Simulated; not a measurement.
The cost of calculations on LiPNF

LiPNF has 4 atoms, and is taken here as neutral and with spin multiplicity 1. A run at the r²SCAN-D4/def2-SVP level (55 basis functions) took 0.89 s, on 2 threads of an Arm Neoverse V2. Every run below took under ten seconds.

Neighbour distances: P–N 1.47 Å, Li–P 2.58 Å, Li–F 1.64 Å, Li–N 2.04 Å. Single points, run with an electronic-structure code. Each one ran with 2 threads of an Arm Neoverse V2.

Method     Basis                    Energy (hartree)  Wall time  Notes
r²SCAN-D4  def2-SVP (55 functions)  −503.17647        0.89 s     no search from other starts
HF         STO-3G (24 functions)    −496.00257        0.12 s

No cost ratio is given, since the runs differ in settings.

The r²SCAN-D4/def2-SVP run was launched with:
    dft run input.yaml --threads 2 --pin off --max-ram 4350MiB --events-out events.jsonl --progress --plain --runs-dir runs

Each time is the wall time of a single run on a shared host, where other jobs can slow it. The program was a development build of December 2026, and later builds may differ in speed. Unless noted, its times include a search for a lower state from other starts. Results belong to these settings; their convergence is not shown here.
